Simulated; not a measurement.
W4Si8C12H at 3 levels of theory: results, times and hardware

The system is an interface cell of composition W4Si8C12H. A run at the r²SCAN level (25 atoms, 21×21×1 k mesh) needed 91 s, on 4 threads of an Intel Xeon 6975P-C (Granite Rapids). Every run below took under five minutes.

Cell: 25 atoms, edges of 3.081, 3.081 and 43.269 Å, angles of 90°, 90° and 120°. Single points with forces, computed with an electronic-structure code. Settings: no spin polarisation. Each run used 4 threads of an Intel Xeon 6975P-C (Granite Rapids).

Method  Basis        k mesh   Gap (eV)  Largest force (eV/Å)  Wall time  Notes
LDA     PAW, 420 eV  21×21×1  none      0.819                 34 s
PBE     PAW, 420 eV  24×24×1  none      0.019                 49 s
r²SCAN  PAW, 500 eV  21×21×1  none      0.201                 91 s       also fields on a grid

No ratio to PBE is drawn for r²SCAN, since the runs differ in settings.

The r²SCAN run was launched with:
    dft run input.yaml --threads 4 --pin off --max-ram 14336MiB --backend cpu --events-out ev --progress --plain --runs-dir out

Each time is the wall time of a single run on a host shared with other jobs, which makes it rough. The times of the program are those of a development build of December 2026. Results belong to these settings; their convergence is not shown here.
